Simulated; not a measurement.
# How long does r²SCAN take for COSSi?

COSSi (SMILES C1#S#[Si]O1) has 4 atoms, and is taken here as neutral and with spin multiplicity 1. A run at the r²SCAN-D4/def2-SVP level (64 basis functions) took 0.91 s, on 2 threads of an Arm Neoverse V2. Every run below took under ten seconds.

Neighbour distances: Si–S 2.27 Å, C–S 1.73 Å, Si–O 1.68 Å, C–O 1.33 Å. Single points, run with an electronic-structure code. Hardware for each run: 2 threads of an Arm Neoverse V2.

| Method | Basis | Energy (hartree) | Wall time | Notes |
| --- | --- | --- | --- | --- |
| r²SCAN-D4 | def2-SVP (64 functions) | −800.50690 | 0.91 s | no search from other starts |
| HF | STO-3G (28 functions) | −789.92840 | 0.08 s |  |

No cost ratio is given, since the runs differ in settings.

The r²SCAN-D4/def2-SVP run was launched with `dft run input.yaml --threads 2 --pin off --max-ram 4350MiB --events-out events.jsonl --progress --plain --runs-dir runs`.

Each time is the wall time of a single run on a host shared with other jobs, which makes it rough. The program was a development build of December 2026, and later builds may differ in speed. Unless noted, its times include a search for a lower state from other starts. Results belong to these settings; their convergence is not shown here.
